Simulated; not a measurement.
# Timings for C2H4B2O: BLYP, CCSD(T) and more

C2H4B2O (SMILES BC#CBO) has 9 atoms, and is taken here as neutral and with spin multiplicity 1. A run at the CCSD(T)/def2-TZVPP level (211 basis functions) finished in 90 s, on 2 threads of an Arm Neoverse V1. Every run below took under five minutes.

Neighbour distances include: B–O 1.35 Å, C–C 1.22 Å, B–C 1.49 to 1.52 Å, O–H 0.96 Å. Single points, computed with an electronic-structure code. Each run used 2 threads of an Arm Neoverse V1.

| Method | Basis | Energy (hartree) | Correlation energy (hartree) | HOMO–LUMO gap (eV) | Dipole (D) | Wall time | Notes |
| --- | --- | --- | --- | --- | --- | --- | --- |
| BLYP-D4 | def2-TZVPP (211 functions) | −203.55539 | – | 3.67 | – | 2.2 s |  |
| revPBE-D4 | def2-TZVPP (211 functions) | −203.55949 | – | 3.69 | – | 2.1 s |  |
| B97M-V | def2-TZVPP (211 functions) | −203.60875 | – | 4.17 | – | 9.5 s |  |
| r²SCAN-D4 | def2-TZVPP (211 functions) | −203.48354 | – | 4.15 | 1.91 | 4.8 s | also forces |
| BHLYP-D4 | def2-TZVPP (211 functions) | −203.50614 | – | 7.86 | – | 3.0 s |  |
| HSE06-D4 | def2-TZVPP (211 functions) | −203.34097 | – | 4.98 | – | 3.1 s |  |
| PBE0-D4 | def2-TZVPP (211 functions) | −203.35263 | – | 5.76 | – | 2.8 s |  |
| B2PLYP | def2-TZVPP (211 functions) | −203.43958 | – | – | – | 6.0 s | 5 frozen orbitals |
| MP2 | def2-QZVPP (405 functions) | −203.15911 | −0.77409 | – | – | 21 s | 5 frozen orbitals |
| RPA@PBE | def2-TZVPP (211 functions) | −203.51552 | −1.19129 | – | – | 6.0 s | 5 frozen orbitals |
| CCSD(T) | def2-TZVPP (211 functions) | −203.16275 | −0.78682 | – | – | 90 s | 5 frozen orbitals |

At the same numerical settings on the same kind of machine, B2PLYP/def2-TZVPP took about 2.7 times as long as BLYP-D4/def2-TZVPP, RPA@PBE/def2-TZVPP about 2.7 times and CCSD(T)/def2-TZVPP about 41 times. No ratio to BLYP-D4/def2-TZVPP is drawn for r²SCAN-D4/def2-TZVPP or MP2/def2-QZVPP, since the runs differ in settings.

The CCSD(T)/def2-TZVPP run was launched with `dft run in.yaml --threads 2 --pin off --events-out ev --progress --plain --max-ram 4352MiB`.

Each time is the wall time of a single run on a shared host, where other jobs can slow it. The program was a development build of December 2026, and later builds may differ in speed. Unless noted, its times include a search for a lower state from other starts. The results hold for the settings shown, and need not be converged.
